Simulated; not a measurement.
# How long does PBE-QIDH take for In3P3H12?

In3P3H12 has 18 atoms, and is taken here with a charge of −1 and with spin multiplicity 2. A run at the PBE-QIDH/def2-SVP level (192 basis functions) took 72 s, on 4 threads of an Arm Neoverse V1, building on an earlier run. Every run below took under five minutes.

Neighbour distances: In–P 2.64 Å, In–H 1.72 Å, P–H 1.42 Å. Single points, run with an electronic-structure code. Settings: def2-SVP (192 functions); unrestricted; no search from other starts; core potential. Each one ran with 4 threads of an Arm Neoverse V1.

| Method | Energy (hartree) | Wall time | Notes |
| --- | --- | --- | --- |
| PBE-D4 | −1600.86211 | 16 s | started from an earlier run |
| PBE0-D4 | −1600.96643 | 26 s |  |
| PBE-QIDH | −1599.80515 | 72 s | 27 frozen orbitals; started from an earlier run |

No ratio to PBE-D4 is drawn for PBE0-D4 or PBE-QIDH, because of different settings or a start from an earlier run. The highest filled level lies above zero in at least one run, where the extra charge is then held only by the finite basis.

The PBE-QIDH run was launched with `dft run in.yaml --threads 4 --pin off --events-out ev --progress --plain --max-ram 4787MiB`.

Times are wall-clock times, each measured once on a host shared with other jobs, which makes it rough. The program was a development build of December 2026, and later builds may differ in speed. Results belong to these settings; their convergence is not shown here.
